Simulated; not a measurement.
The cost of calculations on ZrSiH3

ZrSiH3 has 5 atoms, and is taken here with a charge of +1 and with spin multiplicity 1. A run at the CCSDT(Q)/def2-TZVPP level (140 basis functions) took 50 s, on one NVIDIA H100 GPU and 2 threads of an AMD EPYC 7R13 (Zen 3).

Neighbour distances: Zr–Si 2.31 Å, Zr–H 1.97 Å, Si–H 1.48 to 1.65 Å. Single points, run with an electronic-structure code. Settings: core potential.

Method    Basis                       Energy (hartree)  Correlation energy (hartree)  Wall time  Hardware                                            Notes
PBE       def2-TZVPP (140 functions)  −337.84559        –                             33 s       1 × NVIDIA H100 + 2 threads, AMD EPYC 7R13 (Zen 3)  unrestricted
B97M-V    def2-TZVPP (140 functions)  −337.92166        –                             86 s       1 × NVIDIA H100 + 2 threads, AMD EPYC 7R13 (Zen 3)  unrestricted
r²SCAN    def2-TZVPP (140 functions)  −337.98221        –                             27 s       1 × NVIDIA H100 + 2 threads, AMD EPYC 7R13 (Zen 3)  unrestricted; also forces
HF        def2-TZVPP (140 functions)  −336.89600        –                             26 s       1 thread, AMD EPYC 7R13 (Zen 3)                     unrestricted
B3LYP     def2-TZVPP (140 functions)  −338.02561        –                             22 s       1 × NVIDIA H100 + 2 threads, AMD EPYC 7R13 (Zen 3)  unrestricted
PBE0      def2-TZVPP (140 functions)  −337.85361        –                             25 s       1 × NVIDIA H100 + 2 threads, AMD EPYC 7R13 (Zen 3)  unrestricted; also forces
ωB97M-V   def2-TZVPP (140 functions)  −337.87100        –                             25 s       1 × NVIDIA H100 + 2 threads, AMD EPYC 7R13 (Zen 3)  unrestricted; also forces
B2PLYP    def2-TZVPP (140 functions)  −337.70278        –                             19 s       1 × NVIDIA H100 + 2 threads, AMD EPYC 7R13 (Zen 3)  9 frozen orbitals; unrestricted
MP2       def2-SVP (64 functions)     −337.06313        −0.31007                      2.1 s      1 thread, AMD EPYC 7B13 (Zen 3)                     5 frozen orbitals; also forces
RPA@PBE   def2-TZVPP (140 functions)  −337.27371        −0.41564                      47 s       1 × NVIDIA H100 + 2 threads, AMD EPYC 7R13 (Zen 3)  9 frozen orbitals; unrestricted
CCSD(T)   def2-TZVPP (140 functions)  −337.12878        −0.25842                      20 s       1 × NVIDIA H100 + 2 threads, AMD EPYC 7R13 (Zen 3)  9 frozen orbitals; also forces
CCSDT(Q)  def2-TZVPP (140 functions)  −337.13261        −0.26225                      50 s       1 × NVIDIA H100 + 2 threads, AMD EPYC 7R13 (Zen 3)  9 frozen orbitals

No ratio to PBE/def2-TZVPP is drawn for the higher levels, because of different hardware or settings or searches for a lower state. ⟨S²⟩ of the unrestricted determinant reaches 0.97, against 0.00 for a pure spin state. CCSDT(Q)/def2-TZVPP lies 3.83 millihartree below CCSD(T)/def2-TZVPP.

Another geometry was used too. Neighbour distances: Zr–Si 2.32 Å, Zr–H 1.97 to 1.99 Å, Si–H 1.56 to 1.67 Å. The geometry need not be a minimum. Single points, computed with an electronic-structure code. Settings: def2-SVP (64 functions); core potential. Each run used 1 thread of an AMD EPYC 7B13 (Zen 3).

Method          Energy (hartree)  Wall time  Notes
PBE             −337.72485        11 s       unrestricted
SC-NEVPT2(8,8)  −336.92375        21 s       frozen core

No cost ratio is given, since the runs differ in settings. ⟨S²⟩ of the unrestricted determinant reaches 0.90, against 0.00 for a pure spin state.

The CCSDT(Q)/def2-TZVPP run was launched with:
    dft run in.yaml --threads 2 --pin off --events-out ev --progress --plain --max-ram 24576MiB --backend cuda --devices 0, --max-vram 18GiB

Times are wall-clock times, each measured once on a host shared with other jobs, which makes it rough. Other jobs may have used the GPU too. The times of the program are those of a development build of December 2026. Unless noted, its times include a search for a lower state from other starts. Results belong to these settings; their convergence is not shown here.
